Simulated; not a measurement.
# Timings for C2H7AlBe: HF and r²SCAN

C2H7AlBe has 11 atoms, and is taken here as neutral and with spin multiplicity 1. A run at the r²SCAN-D4/def2-SVP level (90 basis functions) took 1.6 s, on 2 threads of an Arm Neoverse V1. Every run below took under ten seconds.

Neighbour distances include: Al–C 1.99 Å, Be–Al 2.54 Å, C–C 1.56 Å, Be–C 1.71 Å. Single points, run with an electronic-structure code. Hardware for each run: 2 threads of an Arm Neoverse V1.

| Method | Basis | Energy (hartree) | Wall time | Notes |
| --- | --- | --- | --- | --- |
| r²SCAN-D4 | def2-SVP (90 functions) | −337.28455 | 1.6 s | no search from other starts |
| HF | STO-3G (31 functions) | −332.29044 | 0.12 s |  |

No cost ratio is given, since the runs differ in settings.

The r²SCAN-D4/def2-SVP run was launched with `dft run input.yaml --threads 2 --pin off --max-ram 4350MiB --events-out events.jsonl --progress --plain --runs-dir runs`.

Times are wall-clock times, each measured once on a host shared with other jobs, which makes it rough. The times of the program are those of a development build of December 2026. Unless noted, its times include a search for a lower state from other starts. The results hold for the settings shown, and need not be converged.
